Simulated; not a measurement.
# What PBEsol and r²SCAN cost for MgSnF4

The system is a crystal of composition MgSnF4. A relaxation of cell and atoms at the r²SCAN+rVV10 level (6 atoms, 4×4×8 k mesh) needed 89 s, on 2 threads of an Intel Xeon at 2.5 GHz (Skylake/Cascade Lake). Every run below took under five minutes.

Starting cell: 6 atoms, space group Cmmm, edges of 5.194, 5.194 and 3.269 Å, angles of 90°, 90° and 91.1°, 14.70 Å³ per atom. Relaxation of cell and atoms, run with an electronic-structure code. Settings: plane waves to 500 eV with PAW; a 4×4×8 k mesh; no spin polarisation. r²SCAN+rVV10 took 89 s on 2 threads of an Intel Xeon at 2.5 GHz (Skylake/Cascade Lake). Result: relaxed volume 14.47 Å³/atom, gap 2.39 eV.

Starting cell: 6 atoms, space group P1, edges of 5.209, 5.216 and 3.283 Å, angles of 89.9°, 89.8° and 90.3°, 14.86 Å³ per atom. Relaxation of cell and atoms, computed with an electronic-structure code. Settings: plane waves to 420 eV with PAW; a 4×4×6 k mesh; no spin polarisation. PBEsol took 76 s on 2 threads of an Intel Xeon at 2.5 GHz (Skylake/Cascade Lake). Result: relaxed volume 14.70 Å³/atom, gap 2.37 eV.

The r²SCAN+rVV10 run was launched with `dft run input.yaml --threads 2 --pin off --max-ram 2211MiB --backend cpu --events-out ev --progress --plain --runs-dir out`.

Times are wall-clock times, each measured once on a shared host, where other jobs can slow it. The times of the program are those of a development build of December 2026. Gaps are read on the k mesh, which can miss the band edges. Results belong to these settings; their convergence is not shown here.
